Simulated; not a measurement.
# C5H2ClNO: results and run times by method

C5H2ClNO (SMILES N#Cc1coc(Cl)c1) has 10 atoms, and is taken here as neutral and with spin multiplicity 1. A run at the CCSD(T)/def2-SVP level (126 basis functions) took 93 s, on 2 threads of an AMD EPYC (Zen 3). Every run below took under five minutes.

Neighbour distances include: C–Cl 1.70 Å, C–O 1.36 to 1.37 Å, C–N 1.17 Å, C–C 1.37 to 1.45 Å. Single points, run with an electronic-structure code. Each one ran with 2 threads of an AMD EPYC (Zen 3).

| Method | Basis | Energy (hartree) | Correlation energy (hartree) | Wall time | Notes |
| --- | --- | --- | --- | --- | --- |
| MP2 | def2-TZVPP (287 functions) | −780.77141 | −1.37792 | 44 s | 12 frozen orbitals |
| CCSD(T) | def2-SVP (126 functions) | −780.05344 | −1.18632 | 93 s | 12 frozen orbitals |

No ratio is drawn from the two times, since the runs differ in settings.

Another geometry was used too. Neighbour distances include: C–Cl 1.70 Å, C–O 1.34 to 1.35 Å, C–N 1.15 Å, C–C 1.36 to 1.43 Å. Single point, run with an electronic-structure code. Settings: def2-SVP (126 functions); no search from other starts. r²SCAN-D4 took 8.4 s on 2 threads of an AMD EPYC (Zen 3). Result: energy −781.27244 hartree, HOMO–LUMO gap 4.50 eV.

The CCSD(T)/def2-SVP run was launched with `dft run input.yaml --threads 2 --pin off --max-ram 5220MiB --events-out events.jsonl --progress --plain --runs-dir runs`.

Times are wall-clock times, each measured once on a host shared with other jobs, which makes it rough. The program was a development build of December 2026, and later builds may differ in speed. Unless noted, its times include a search for a lower state from other starts. The results hold for the settings shown, and need not be converged.
